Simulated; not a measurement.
# What BLYP and CCSD(T) cost for CH4BClSn

CH4BClSn has 8 atoms, and is taken here as neutral and with spin multiplicity 1. A run at the CCSD(T)/def2-TZVPP level (210 basis functions) took 2.7 min, on 2 threads of an Arm Neoverse V1.

Neighbour distances include: Sn–Cl 2.63 Å, Sn–C 2.18 Å, B–Sn 2.40 Å, B–Cl 1.98 Å. Single points, computed with an electronic-structure code. Settings: core potential. Each one ran with 2 threads of an Arm Neoverse V1.

| Method | Basis | Energy (hartree) | Correlation energy (hartree) | HOMO–LUMO gap (eV) | Dipole (D) | Wall time | Notes |
| --- | --- | --- | --- | --- | --- | --- | --- |
| BLYP-D4 | def2-TZVPP (210 functions) | −739.85040 | – | 2.66 | – | 3.5 s |  |
| revPBE-D4 | def2-TZVPP (210 functions) | −739.89624 | – | 2.77 | – | 3.2 s |  |
| B97M-V | def2-TZVPP (210 functions) | −739.82278 | – | 3.02 | – | 16 s |  |
| r²SCAN-D4 | def2-TZVPP (210 functions) | −739.93927 | – | 3.11 | 2.79 | 8.0 s | also forces |
| HSE06-D4 | def2-TZVPP (210 functions) | −739.69070 | – | 3.70 | – | 4.7 s |  |
| PBE0-D4 | def2-TZVPP (210 functions) | −739.70470 | – | 4.45 | – | 4.7 s |  |
| r²SCANh-D4 | def2-TZVPP (210 functions) | −739.92390 | – | 3.74 | – | 8.0 s |  |
| B2PLYP | def2-TZVPP (210 functions) | −739.52210 | – | – | – | 9.0 s | 11 frozen orbitals |
| MP2 | def2-QZVPP (386 functions) | −738.84476 | −1.05092 | – | – | 28 s | 11 frozen orbitals |
| RPA@PBE | def2-TZVPP (210 functions) | −738.97606 | −1.25117 | – | – | 10 s | 11 frozen orbitals |
| CCSD(T) | def2-TZVPP (210 functions) | −738.63595 | −0.85965 | – | – | 2.7 min | 11 frozen orbitals |

With matching settings and hardware, B2PLYP/def2-TZVPP took about 2.6 times as long as BLYP-D4/def2-TZVPP, RPA@PBE/def2-TZVPP about 2.9 times and CCSD(T)/def2-TZVPP about 46 times. No ratio to BLYP-D4/def2-TZVPP is drawn for r²SCAN-D4/def2-TZVPP or MP2/def2-QZVPP, since the runs differ in settings.

The CCSD(T)/def2-TZVPP run was launched with `dft run in.yaml --threads 2 --pin off --events-out ev --progress --plain --max-ram 4352MiB`.

Each time is the wall time of a single run on a shared host, where other jobs can slow it. The times of the program are those of a development build of December 2026. Unless noted, its times include a search for a lower state from other starts. Results belong to these settings; their convergence is not shown here.
